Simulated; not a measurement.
# The cost of calculations on GaSiNH6F

GaSiNH6F (SMILES F[SiH2][NH2+][GaH2]) has 10 atoms, and is taken here with a charge of +1 and with spin multiplicity 1. A run at the CCSD(T)/def2-SVP level (108 basis functions) took 32 s, on 1 thread of an Intel Xeon at 2.5 GHz (Skylake/Cascade Lake). Every run below took under a minute.

Neighbour distances include: Ga–N 2.16 Å, Si–F 1.66 Å, Si–N 1.81 Å, Ga–H 1.55 Å. Single points, run with an electronic-structure code. Hardware for each run: 1 thread of an Intel Xeon at 2.5 GHz (Skylake/Cascade Lake).

| Method | Basis | Energy (hartree) | Correlation energy (hartree) | HOMO–LUMO gap (eV) | Wall time | Notes |
| --- | --- | --- | --- | --- | --- | --- |
| PBE0 | def2-TZVPD (228 functions) | −2371.93351 | – | 7.95 | 38 s | also forces |
| MP2 | def2-TZVPP (236 functions) | −2370.33343 | −0.81122 | – | 24 s | 16 frozen orbitals |
| CCSD(T) | def2-SVP (108 functions) | −2369.68486 | −0.71310 | – | 32 s | 16 frozen orbitals |

No ratio to PBE0/def2-TZVPD is drawn for MP2/def2-TZVPP or CCSD(T)/def2-SVP, since the runs differ in settings.

Another geometry was used too. Neighbour distances include: Ga–N 2.23 Å, Si–F 1.68 Å, Si–N 1.80 Å, Ga–H 1.53 Å. Single point, computed with an electronic-structure code. Settings: def2-SVP (108 functions); no search from other starts. r²SCAN-D4 took 9.3 s on 1 thread of an Intel Xeon at 2.5 GHz (Skylake/Cascade Lake). Result: energy −2371.81761 hartree, HOMO–LUMO gap 6.44 eV.

The CCSD(T)/def2-SVP run was launched with `dft run input.yaml --threads 1 --pin off --max-ram 2610MiB --events-out events.jsonl --progress --plain --runs-dir runs`.

Times are wall-clock times, each measured once on a shared host, where other jobs can slow it. The program was a development build of December 2026, and later builds may differ in speed. Unless noted, its times include a search for a lower state from other starts. The results hold for the settings shown, and need not be converged.
